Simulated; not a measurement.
# ScN: results and run times by method

ScN has 2 atoms, and is taken here as neutral and with spin multiplicity 1. A run at the CCSDT(Q)/def2-TZVPP level (95 basis functions) finished in 4.1 min, on 1 thread of an Intel Xeon at 2.5 GHz. Every run below took under five minutes.

Neighbour distances: Sc–N 1.64 Å. Single points, computed with an electronic-structure code.

| Method | Basis | Energy (hartree) | Correlation energy (hartree) | Dipole (D) | Wall time | Hardware | Notes |
| --- | --- | --- | --- | --- | --- | --- | --- |
| BLYP | def2-TZVPP (95 functions) | −815.39657 | – | – | 31 s | 1 thread, Intel Xeon at 2.5 GHz | unrestricted |
| PBE | def2-TZVPP (95 functions) | −815.10362 | – | – | 31 s | 1 thread, Intel Xeon at 2.5 GHz | unrestricted |
| r²SCAN | def2-TZVPP (95 functions) | −815.31082 | – | 6.57 | 63 s | 1 thread, Intel Xeon at 2.5 GHz | unrestricted; also forces |
| HF | def2-TZVPP (95 functions) | −814.12339 | – | – | 59 s | 1 thread, Intel Xeon at 2.5 GHz | unrestricted |
| B3LYP | def2-TZVPP (95 functions) | −815.38624 | – | – | 21 s | 1 thread, Intel Xeon at 2.5 GHz | unrestricted |
| CAM-B3LYP | def2-TZVPP (95 functions) | −815.36453 | – | – | 20 s | 1 thread, Intel Xeon at 2.5 GHz | unrestricted |
| PBE0 | def2-TZVPP (95 functions) | −815.11239 | – | 7.37 | 16 s | 1 thread, Intel Xeon at 2.5 GHz | unrestricted; also forces |
| B2PLYP | def2-TZVPP (95 functions) | −815.07838 | – | – | 92 s | 1 thread, Intel Xeon at 2.5 GHz | 10 frozen orbitals; unrestricted |
| MP2 | cc-pVDZ (57 functions) | −814.53482 | −0.45947 | – | 12 s | 1 thread, Intel Xeon at 2.5 GHz | 6 frozen orbitals |
| RPA@PBE | def2-TZVPP (95 functions) | −814.51095 | −0.47292 | – | 42 s | 1 thread, Intel Xeon at 2.5 GHz | 10 frozen orbitals; unrestricted |
| CCSD(T) | def2-TZVPP (95 functions) | −814.39756 | −0.32330 | – | 13 s | 1 × NVIDIA H100 + 2 threads, AMD EPYC 7R13 (Zen 3) | 10 frozen orbitals |
| CCSD(T) | def2-QZVPP (150 functions) | −814.42964 | −0.33825 | – | 10 s | 1 × NVIDIA H100 + 2 threads, AMD EPYC 7R13 (Zen 3) | 10 frozen orbitals |
| CCSDT(Q) | def2-TZVPP (95 functions) | −814.39963 | −0.32537 | – | 4.1 min | 1 thread, Intel Xeon at 2.5 GHz | 10 frozen orbitals |

No ratio to PBE/def2-TZVPP is drawn for the higher levels, because of different hardware or settings or searches for a lower state. ⟨S²⟩ of the unrestricted determinant reaches 1.06, against 0.00 for a pure spin state. CCSDT(Q)/def2-TZVPP lies 2.07 millihartree below CCSD(T)/def2-TZVPP. A busy host probably lengthened the run of HF/def2-TZVPP.

The CCSDT(Q)/def2-TZVPP run was launched with `dft run in.yaml --threads 1 --pin off --events-out ev --progress --plain --max-ram 2393MiB`.

Times are wall-clock times, each measured once on a shared host, where other jobs can slow it. Other jobs may have used the GPU too. The times of the program are those of a development build of December 2026. Unless noted, its times include a search for a lower state from other starts. Results belong to these settings; their convergence is not shown here.
